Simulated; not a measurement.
# Timings for Al3S3: PBE, PBE0 and more

Al3S3 has 6 atoms, and is taken here as neutral and with spin multiplicity 2. A run at the PBE0-D4/def2-TZVP level (222 basis functions) took 12 s, on 4 threads of an Arm Neoverse V1.

Neighbour distances: Al–S 2.15 to 2.36 Å, Al–Al 2.75 Å. Single points, run with an electronic-structure code. Settings: def2-TZVP (222 functions); unrestricted; no search from other starts. Each one ran with 4 threads of an Arm Neoverse V1.

| Method | Energy (hartree) | Wall time | Notes |
| --- | --- | --- | --- |
| PBE-D4 | −1921.25184 | 6.0 s | started from an earlier run |
| PBE0-D4 | −1921.40375 | 12 s |  |
| ωB97M-V | −1922.04110 | 39 s | started from an earlier run |

No ratio to PBE-D4 is drawn for PBE0-D4 or ωB97M-V, because of different settings or a start from an earlier run.

The PBE0-D4 run was launched with `dft run in.yaml --threads 4 --pin off --events-out ev --progress --plain --max-ram 8704MiB`.

Times are wall-clock times, each measured once on a host shared with other jobs, which makes it rough. The program was a development build of December 2026, and later builds may differ in speed. The results hold for the settings shown, and need not be converged.
